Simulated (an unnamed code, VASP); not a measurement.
What PBE and HSE06 cost for B2AsN

The system is a crystal of composition B2AsN. A run at the HSE06 level (4 atoms, 6×6×6 k mesh) took 2.4 h in VASP, with 1 MPI rank on an AMD EPYC (Zen 5).

Cell: 4 atoms, space group R3m, edges of 5.249 Å, angles of 33.4°, 9.78 Å³ per atom. Single points with forces and stress, computed with VASP 6.6.1. Settings: no spin polarisation.

Method  Basis                   k mesh  Gap (eV)  Pressure (GPa)  Largest force (eV/Å)  Wall time  Hardware                                                 Notes
PBE     PAW (As, B, N), 600 eV  8×8×8   none      3.4             0.350                 1.8 min    1 MPI rank, Intel Xeon (Emerald Rapids)
r²SCAN  PAW (As, B, N), 660 eV  6×6×6   none      0.9             0.037                 7.1 min    1 MPI rank, Intel Xeon Platinum 8481C (Sapphire Rapids)  also fields on a grid
HSE06   PAW (As, B, N), 520 eV  6×6×6   0.55      −2.1            0.222                 2.4 h      1 MPI rank, AMD EPYC (Zen 5)                             also fields on a grid

No ratio to PBE is drawn for r²SCAN or HSE06, since the runs differ in hardware and settings. The times of r²SCAN and HSE06 include a first step with PBE, which took 86 s and 33 s.

Starting cell: 8 atoms, space group R3m, edges of 10.023 Å, angles of 17.4°, 9.87 Å³ per atom. Relaxation of cell and atoms, computed with the unnamed code. Further output: fields on a grid. Settings: plane waves to 500 eV with PAW; an 8×8×8 k mesh; no spin polarisation; r²SCAN. Result: relaxed volume 9.74 Å³/atom, no gap.

Each step of the HSE06 run was launched with:
    mpirun -np 1 vasp_std > vasp.out

Times are wall-clock times, each measured once on a shared host, where other jobs can slow it. Gaps are read on the k mesh, which can miss the band edges. The results hold for the settings shown, and need not be converged.
